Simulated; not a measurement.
C4H6Br2CuN2 at 8 levels of theory: results, times and hardware

C4H6Br2CuN2 has 15 atoms, and is taken here as neutral and with spin multiplicity 2. A run at the MP2/def2-SVP level (209 basis functions) finished in 19 s, on 4 threads of an Arm Neoverse V2, building on an earlier run. Every run below took under five minutes.

Neighbour distances include: Cu–Br 2.35 Å, Cu–N 2.03 to 2.04 Å, C–N 1.17 Å, C–C 1.45 Å. Single points, run with an electronic-structure code. Settings: unrestricted; no search from other starts. Each one ran with 4 threads of an Arm Neoverse V2.

Method     Basis                      Energy (hartree)  Correlation energy (hartree)  Dipole (D)  Wall time  Notes
PBE-D4     def2-TZVP (363 functions)  −7053.22430       –                             9.29        13 s       started from an earlier run; also forces
r²SCAN-D4  def2-TZVP (363 functions)  −7054.37156       –                             –           27 s       started from an earlier run
HF         6-31G (147 functions)      −7046.67080       –                             –           8.5 s
B3LYP-D4   6-31G (147 functions)      −7053.49222       –                             –           10 s
LC-ωPBE    def2-TZVP (363 functions)  −7053.43182       –                             –           51 s       started from an earlier run
PBE0-D4    def2-TZVP (363 functions)  −7053.40003       –                             –           32 s       started from an earlier run
B2PLYP     def2-TZVP (363 functions)  −7053.24856       –                             –           73 s       33 frozen orbitals; started from an earlier run
MP2        def2-SVP (209 functions)   −7048.24887       −1.55017                      –           19 s       33 frozen orbitals; started from an earlier run

With matching settings and hardware, B3LYP-D4/6-31G took about 1.2 times as long as HF/6-31G. No ratio to HF/6-31G is drawn for the other higher levels, since the runs differ in settings.

The MP2/def2-SVP run was launched with:
    dft run in.yaml --threads 4 --pin off --events-out ev --progress --plain --max-ram 6963MiB

Each time is the wall time of a single run on a host shared with other jobs, which makes it rough. The times of the program are those of a development build of December 2026. The results hold for the settings shown, and need not be converged.
